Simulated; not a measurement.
# GeNH4F3: results and run times by method

GeNH4F3 has 9 atoms, and is taken here as neutral and with spin multiplicity 1. A geometry optimisation at the B3LYP/def2-SVP level (108 basis functions) finished in 15 s, on 2 threads of an AMD EPYC 7R32 (Zen 2). Every run below took under a minute.

Neighbour distances at the start: Ge–F 1.71 to 1.73 Å, Ge–H 1.52 Å, N–H 1.02 to 1.03 Å. No bond of normal length joins GeHF3 and NH3, which come within 2.12 Å. Geometry optimisation, run with an electronic-structure code. Settings: def2-SVP (108 functions). B3LYP took 15 s on 2 threads of an AMD EPYC 7R32 (Zen 2). Result: energy −2433.29636 hartree, dipole 2.60 D.

Neighbour distances at the start: Ge–F 1.73 to 1.74 Å, Ge–H 1.54 Å, N–H 1.03 to 1.04 Å. No bond of normal length joins GeHF3 and NH3, which come within 1.87 Å. Geometry optimisation, computed with an electronic-structure code. Settings: def2-SVP (108 functions). PBE took 11 s on 4 threads of an Arm Neoverse V1. Result: energy −2432.58334 hartree, dipole 2.40 D.

The B3LYP run was launched with `dft run input.yaml --threads 2 --pin off --max-ram 3072MiB --backend cpu --events-out ev --progress --plain --runs-dir out`.

Each time is the wall time of a single run on a host shared with other jobs, which makes it rough. The times of the program are those of a development build of December 2026. Unless noted, its times include a search for a lower state from other starts. The results hold for the settings shown, and need not be converged.
